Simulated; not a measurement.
What PBE and CCSD(T) cost for Mg4

Mg4 has 4 atoms, and is taken here as neutral and with spin multiplicity 5, which need not be its ground state. A run at the CCSD(T)/def2-TZVPP level (128 basis functions) finished in 3.7 min, on 4 threads of an Arm Neoverse N1, building on an earlier run.

Neighbour distances: Mg–Mg 2.87 to 3.05 Å. Single points, computed with an electronic-structure code. Settings: unrestricted; started from an earlier run. Each run used 4 threads of an Arm Neoverse N1.

Method    Basis                       Energy (hartree)  Correlation energy (hartree)  Wall time  Notes
PBE       def2-TZVP (128 functions)   −799.73172        –                             3.5 s      no search from other starts
revPBE    def2-TZVP (128 functions)   −800.05005        –                             3.4 s      no search from other starts
B97M-V    def2-TZVP (128 functions)   −800.03626        –                             14 s       no search from other starts
r²SCAN    def2-TZVP (128 functions)   −800.11573        –                             9.0 s      no search from other starts
HF        def2-TZVP (128 functions)   −798.35479        –                             3.1 s      no search from other starts
LC-ωPBE   def2-TZVP (128 functions)   −799.88468        –                             10 s       no search from other starts
PBE0      def2-TZVP (128 functions)   −799.80146        –                             14 s
PBE-QIDH  def2-TZVP (128 functions)   −799.64633        –                             8.0 s      4 frozen orbitals; no search from other starts
MP2       def2-TZVP (128 functions)   −799.09115        −0.73636                      3.6 s      4 frozen orbitals; no search from other starts
RPA@PBE   def2-TZVP (128 functions)   −799.52163        −1.20057                      5.5 s      4 frozen orbitals; no search from other starts
CCSD(T)   def2-TZVPP (128 functions)  −799.16094        −0.80615                      3.7 min    4 frozen orbitals; no search from other starts

No ratio to PBE/def2-TZVP is drawn for the higher levels, because of different settings or a start from an earlier run. ⟨S²⟩ of the unrestricted determinant reaches 6.29, against 6.00 for a pure spin state. The T1 diagnostic reaches 0.066, so coupled cluster is less dependable here than usual.

The CCSD(T)/def2-TZVPP run was launched with:
    dft run in.yaml --threads 4 --pin off --events-out ev --progress --plain --max-ram 3916MiB

Each time is the wall time of a single run on a host shared with other jobs, which makes it rough. The times of the program are those of a development build of December 2026. Unless noted, its times include a search for a lower state from other starts. The results hold for the settings shown, and need not be converged.
